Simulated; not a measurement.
# How long does HSE06 take for MgSi18N24?

The system is a supercell of composition MgSi18N24 with a charge of +1 per cell. A run at the HSE06 level (43 atoms, 1×1×1 shifted k mesh) took 82 s, on 7 threads of an Arm Neoverse V2.

Cell: 43 atoms, edges of 7.625, 7.625 and 8.731 Å, angles of 90°, 90° and 120°, 10.22 Å³ per atom. Single point with forces, populations and analysis of states, run with an electronic-structure code. Settings: plane waves to 420 eV with PAW; a 1×1×1 shifted k mesh; spin-polarised; symmetry off. HSE06 took 82 s on 7 threads of an Arm Neoverse V2. Result: gap 1.48 eV, largest force 0.100 eV/Å, net moment 1.00 μB.

Starting cell: 43 atoms, edges of 7.625, 7.625 and 8.731 Å, angles of 90°, 90° and 120°, 10.22 Å³ per atom. Its atoms' positions may differ from those above. Relaxation of the atoms, computed with an electronic-structure code. Further output: populations. Settings: plane waves to 420 eV with PAW; a 1×1×1 shifted k mesh; spin-polarised; symmetry off. PBEsol took 60 s on 7 threads of an Arm Neoverse V2. Result: gap 0.64 eV, net moment 1.00 μB.

The HSE06 run was launched with `dft run in.yaml --threads 7 --pin off --max-ram 13300MiB --runs-dir r --events-out ev --progress --plain`.

Times are wall-clock times, each measured once on a host shared with other jobs, which makes it rough. The program was a development build of December 2026, and later builds may differ in speed. With spin, its times can include a search for a lower state. Gaps lie between the cell's highest filled and lowest empty level on the k mesh. The 1×1×1 mesh is coarse, and a denser one would cost more. Results belong to these settings; their convergence is not shown here.
